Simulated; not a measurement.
# What r²SCAN and CCSD(T) cost for GaGeHOCl2

GaGeHOCl2 has 6 atoms, and is taken here as neutral and with spin multiplicity 1. A run at the CCSD(T)/def2-SVP level (119 basis functions) needed 12 s, on 2 threads of an Intel Xeon 6975P-C (Granite Rapids). Every run below took under a minute.

Neighbour distances include: Ga–Ge 3.02 Å, Ge–Cl 2.42 Å, Ga–Cl 2.17 to 2.55 Å, Ge–O 1.74 Å. Single points, computed with an electronic-structure code. Each one ran with 2 threads of an Intel Xeon 6975P-C (Granite Rapids).
- PBE0 (def2-TZVPD, 249 functions; also forces): 12 s; energy −4997.41678 hartree, HOMO–LUMO gap 5.57 eV, dipole 3.83 D
- MP2 (def2-TZVPP, 225 functions; 29 frozen orbitals): 7.5 s; energy −4994.35650 hartree, correlation energy −1.06469 hartree
- CCSD(T) (def2-SVP, 119 functions; 29 frozen orbitals): 12 s; energy −4993.27570 hartree, correlation energy −0.90827 hartree

No ratio to PBE0/def2-TZVPD is drawn for MP2/def2-TZVPP or CCSD(T)/def2-SVP, since the runs differ in settings.

Another geometry was used too. Neighbour distances include: Ga–Ge 2.99 Å, Ge–Cl 2.38 Å, Ga–Cl 2.07 to 2.40 Å, Ge–O 1.67 Å. Single point, computed with an electronic-structure code. Settings: def2-SVP (119 functions); no search from other starts. r²SCAN-D4 took 1.6 s on 2 threads of an Intel Xeon 6975P-C (Granite Rapids). Result: energy −4997.28863 hartree, HOMO–LUMO gap 4.20 eV.

The CCSD(T)/def2-SVP run was launched with `dft run input.yaml --threads 2 --pin off --max-ram 4350MiB --events-out events.jsonl --progress --plain --runs-dir runs`.

Each time is the wall time of a single run on a shared host, where other jobs can slow it. The program was a development build of December 2026, and later builds may differ in speed. Unless noted, its times include a search for a lower state from other starts. Results belong to these settings; their convergence is not shown here.
